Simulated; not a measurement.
# The cost of calculations on C3H8O2S2

C3H8O2S2 (SMILES CCSS(C)(=O)=O) has 15 atoms, and is taken here as neutral and with spin multiplicity 1. A run at the CCSD(T)/def2-SVP level (146 basis functions) needed 36 s, on 4 threads of an Arm Neoverse V1.

Neighbour distances include: S–S 2.13 Å, S–O 1.46 Å, C–S 1.78 to 1.82 Å, C–C 1.51 Å. Single points, run with an electronic-structure code. Each one ran with 4 threads of an Arm Neoverse V1.

| Method | Basis | Energy (hartree) | Correlation energy (hartree) | Wall time | Notes |
| --- | --- | --- | --- | --- | --- |
| MP2 | def2-TZVPP (351 functions) | −1064.51867 | −1.37582 | 11 s | 15 frozen orbitals |
| CCSD(T) | def2-SVP (146 functions) | −1063.66903 | −1.18064 | 36 s | 15 frozen orbitals |

No ratio is drawn from the two times, since the runs differ in settings.

Another geometry was used too. Neighbour distances include: S–S 2.10 Å, S–O 1.43 to 1.44 Å, C–S 1.81 to 1.82 Å, C–C 1.51 Å. Single point, computed with an electronic-structure code. Settings: def2-SVP (146 functions); no search from other starts. r²SCAN-D4 took 2.1 s on 4 threads of an Arm Neoverse V1. Result: energy −1065.25486 hartree.

The CCSD(T)/def2-SVP run was launched with `dft run input.yaml --threads 4 --pin off --max-ram 7830MiB --events-out events.jsonl --progress --plain --runs-dir runs`.

Times are wall-clock times, each measured once on a host shared with other jobs, which makes it rough. The program was a development build of December 2026, and later builds may differ in speed. Unless noted, its times include a search for a lower state from other starts. The results hold for the settings shown, and need not be converged.
